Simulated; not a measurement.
# What PBEsol and HSE06 cost for Sn32C32H

The system is a supercell of composition Sn32C32H. A run at the HSE06 level (65 atoms, 1×1×1 shifted k mesh) needed 66 s, on one NVIDIA H100 GPU and 4 threads of an AMD EPYC 7R13 (Zen 3).

Cell: 65 atoms, edges of 10.068 Å, angles of 90°, 15.70 Å³ per atom. Single point with forces, populations and analysis of states, computed with an electronic-structure code. Settings: plane waves to 420 eV with PAW; a 1×1×1 shifted k mesh; spin-polarised; symmetry off. HSE06 took 66 s on one NVIDIA H100 GPU and 4 threads of an AMD EPYC 7R13 (Zen 3). Result: largest force 0.485 eV/Å.

At one k point in this cell, the results of HSE06 may be off.

Starting cell: 65 atoms, edges of 10.068 Å, angles of 90°, 15.70 Å³ per atom. Its atoms' positions may differ from those above. Relaxation of the atoms, run with an electronic-structure code. Further output: populations. Settings: plane waves to 420 eV with PAW; a 1×1×1 shifted k mesh; spin-polarised; symmetry off. PBEsol took 12 s on one NVIDIA H100 GPU and 4 threads of an AMD EPYC 7R13 (Zen 3). Result: gap 0.34 eV, net moment 1.00 μB.

The HSE06 run was launched with `dft run in.yaml --threads 4 --pin off --max-ram 42750MiB --runs-dir r --events-out ev --progress --plain --backend cuda --devices 0, --max-vram 37GiB`.

Each time is the wall time of a single run on a shared host, where other jobs can slow it. Other jobs may have used the GPU too. The program was a development build of December 2026, and later builds may differ in speed. With spin, its times can include a search for a lower state. Gaps lie between the cell's highest filled and lowest empty level on the k mesh. The results hold for the settings shown, and need not be converged.
